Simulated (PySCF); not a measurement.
C4H11As at 2 levels of theory: results, times and hardware

C4H11As (SMILES CC[As](C)C) has 16 atoms, and is taken here as neutral and with spin multiplicity 1. A TDDFT calculation at the PBE0/def2-TZVP level (238 basis functions) took 33 s in PySCF, on 1 thread of an Arm Neoverse V2.

Neighbour distances: C–As 1.97 to 1.99 Å, C–C 1.52 Å, C–H 1.09 Å. TDDFT calculation with polarisability and fields on a grid, computed with PySCF 2.14.0 (with in-house routines). Settings: def2-TZVP (238 functions); density fitting. PBE0 (1 singlet; Tamm–Dancoff) took 33 s on 1 thread of an Arm Neoverse V2. Result: lowest singlet excitation 6.42 eV, HOMO–LUMO gap 7.40 eV.

Another geometry was used too. Neighbour distances: C–As 1.98 to 2.00 Å, C–C 1.52 Å, C–H 1.09 Å. The geometry need not be a minimum. Single point, computed with PySCF 2.14.0 (with in-house routines). Settings: pcSseg-1 (164 functions); density fitting; continuum solvent, dichloromethane. OLYP took 9.1 s on 1 thread of an Intel Xeon at 2.8 GHz. Result: energy −2395.22730 hartree, HOMO–LUMO gap 5.81 eV, dipole 1.31 D.

Each time is the wall time of a single run on a shared host, where other jobs can slow it. Results belong to these settings; their convergence is not shown here.
